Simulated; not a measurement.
# The cost of calculations on BN2H4Cl

BN2H4Cl (SMILES NB(N)Cl) has 8 atoms, and is taken here as neutral and with spin multiplicity 3, which need not be its ground state. A run at the ωB97X/x2c-TZVPPall level (191 basis functions) finished in 33 s, on 4 threads of an Arm Neoverse V2. Every run below took under a minute.

Neighbour distances: B–Cl 1.79 Å, B–N 1.40 Å, N–H 1.00 Å. Single points, run with an electronic-structure code. Settings: unrestricted. Each one ran with 4 threads of an Arm Neoverse V2.

| Method | Basis | Energy (hartree) | Wall time |
| --- | --- | --- | --- |
| PBE | cc-pVTZ-DK (180 functions) | −598.07277 | 7.0 s |
| ωB97X | x2c-TZVPPall (191 functions) | −598.36889 | 33 s |

No cost ratio is given, since the runs differ in settings.

The ωB97X/x2c-TZVPPall run was launched with `dft run in.yaml --threads 4 --pin off --events-out ev --progress --plain --max-ram 10444MiB`.

Each time is the wall time of a single run on a host shared with other jobs, which makes it rough. The times of the program are those of a development build of December 2026. Unless noted, its times include a search for a lower state from other starts. Results belong to these settings; their convergence is not shown here.
